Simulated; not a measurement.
# C14H14F2O3S2: results and run times by method

C14H14F2O3S2 (SMILES C[S+](C)c1ccccc1.O=S(=O)([O-])c1ccc(F)cc1F) has 35 atoms, and is taken here as neutral and with spin multiplicity 3, which need not be its ground state. A run at the PBE0-D4/def2-TZVP level (747 basis functions) needed 17 s, on one NVIDIA H100 GPU and 2 threads of an AMD EPYC 7R13 (Zen 3).

Neighbour distances include: S–O 1.48 to 1.53 Å, C–S 1.81 to 1.82 Å, C–F 1.35 Å, C–C 1.40 to 1.41 Å. No bond of normal length joins C8H11S and C6H3F2O3S, which come within 2.34 Å. Single points, run with an electronic-structure code. Settings: def2-TZVP (747 functions); unrestricted; no search from other starts; density fitting. Hardware for each run: one NVIDIA H100 GPU and 2 threads of an AMD EPYC 7R13 (Zen 3).

| Method | Energy (hartree) | Wall time | Notes |
| --- | --- | --- | --- |
| PBE-D4 | −1762.48368 | 20 s | started from an earlier run |
| PBE0-D4 | −1762.55651 | 17 s |  |

No cost ratio is given, since the runs differ in settings.

The PBE0-D4 run was launched with `dft run in.yaml --threads 2 --pin off --events-out ev --progress --plain --max-ram 32768MiB --backend cuda --devices 0, --max-vram 18GiB`.

Times are wall-clock times, each measured once on a shared host, where other jobs can slow it. Other jobs may have used the GPU too. The program was a development build of December 2026, and later builds may differ in speed. The results hold for the settings shown, and need not be converged.
